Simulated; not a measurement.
CBO3: results and run times by method

CBO3 (SMILES [O][C][B]O[O]) has 5 atoms, and is taken here as neutral and with spin multiplicity 2. A run at the r²SCAN-D4/def2-SVP level (70 basis functions) needed 2.9 s, on 1 thread of an Arm Neoverse V2. Every run below took under ten seconds.

Neighbour distances: O–O 1.32 Å, C–O 1.15 Å, B–O 1.28 Å, B–C 1.60 Å. Single points, computed with an electronic-structure code. Settings: unrestricted. Each one ran with 1 thread of an Arm Neoverse V2.

Method     Basis                    Energy (hartree)  Wall time  Notes
r²SCAN-D4  def2-SVP (70 functions)  −288.03057        2.9 s      no search from other starts
HF         STO-3G (25 functions)    −283.11428        0.68 s

No cost ratio is given, since the runs differ in settings. ⟨S²⟩ of the unrestricted determinant reaches 1.72, against 0.75 for a pure spin state.

The r²SCAN-D4/def2-SVP run was launched with:
    dft run input.yaml --threads 1 --pin off --max-ram 2610MiB --events-out events.jsonl --progress --plain --runs-dir runs

Times are wall-clock times, each measured once on a host shared with other jobs, which makes it rough. The times of the program are those of a development build of December 2026. Unless noted, its times include a search for a lower state from other starts. Results belong to these settings; their convergence is not shown here.
